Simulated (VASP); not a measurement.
# What PBE and r²SCAN cost for NaTl15Cl16

The system is a supercell of composition NaTl15Cl16. A run at the r²SCAN level (32 atoms, 2×2×2 k mesh) took 5.2 min in VASP, on one NVIDIA H100 GPU and 4 MPI ranks on an AMD EPYC 7R13 (Zen 3).

Cell: 32 atoms, edges of 10.844 Å, angles of 60°, 28.18 Å³ per atom. Single points with forces and stress, run with VASP 6.6.1. Settings: a 2×2×2 k mesh; no spin polarisation.
- PBE (plane waves to 520 eV with PAW (Cl, Na_pv, Tl_d); also fields on a grid): 28 min with 1 MPI rank on an AMD EPYC 7R13 (Zen 3); gap 2.15 eV, pressure 0.9 GPa, largest force 0.021 eV/Å
- r²SCAN (plane waves to 440 eV with PAW (Cl, Na_pv, Tl_d); also field gradients): 5.2 min on one NVIDIA H100 GPU and 4 MPI ranks on an AMD EPYC 7R13 (Zen 3); gap 2.57 eV, pressure −0.3 GPa, largest force 0.012 eV/Å

No ratio is drawn from the two times, since the runs differ in hardware and settings. The time of r²SCAN includes a first step with PBE, which took 2.9 min. A busy host probably lengthened the run of r²SCAN.

Each step of the r²SCAN run was launched with `mpirun -np 4 vasp_std > vasp.out`.

Each time is the wall time of a single run on a host shared with other jobs, which makes it rough. Other jobs may have used the GPU too. Gaps lie between the cell's highest filled and lowest empty level on the k mesh. Results belong to these settings; their convergence is not shown here.
